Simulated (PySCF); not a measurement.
# What B97-2 and PBE0 cost for C4H10O3Si

C4H10O3Si (SMILES CO[SiH](OC)C(C)=O) has 18 atoms, and is taken here as neutral and with spin multiplicity 1. An NMR calculation at the PBE0/pcSseg-1 level (193 basis functions) took 30 s in PySCF, on 1 thread of an Arm Neoverse V2.

Neighbour distances include: Si–O 1.61 to 1.62 Å, Si–C 1.92 Å, C–O 1.21 to 1.40 Å, C–C 1.50 Å. NMR calculations, computed with PySCF 2.14.0 (with in-house routines). Settings: density fitting. Each one ran with 1 thread of an Arm Neoverse V2.
- B97-2 (6-31G, 96 functions): 8.7 s; mean C shielding 107.6 ppm, mean H shielding 29.35 ppm, HOMO–LUMO gap 5.25 eV
- PBE0 (pcSseg-1, 193 functions; also field gradients and fields on a grid): 30 s; mean C shielding 88.3 ppm, mean H shielding 28.16 ppm, HOMO–LUMO gap 5.62 eV
- WP04 (6-311G**, 212 functions): 24 s; mean C shielding 83.1 ppm, mean H shielding 29.05 ppm, HOMO–LUMO gap 4.58 eV

No ratio to B97-2/6-31G is drawn for PBE0/pcSseg-1 or WP04/6-311G**, since the runs differ in settings.

Each time is the wall time of a single run on a shared host, where other jobs can slow it. The results hold for the settings shown, and need not be converged.
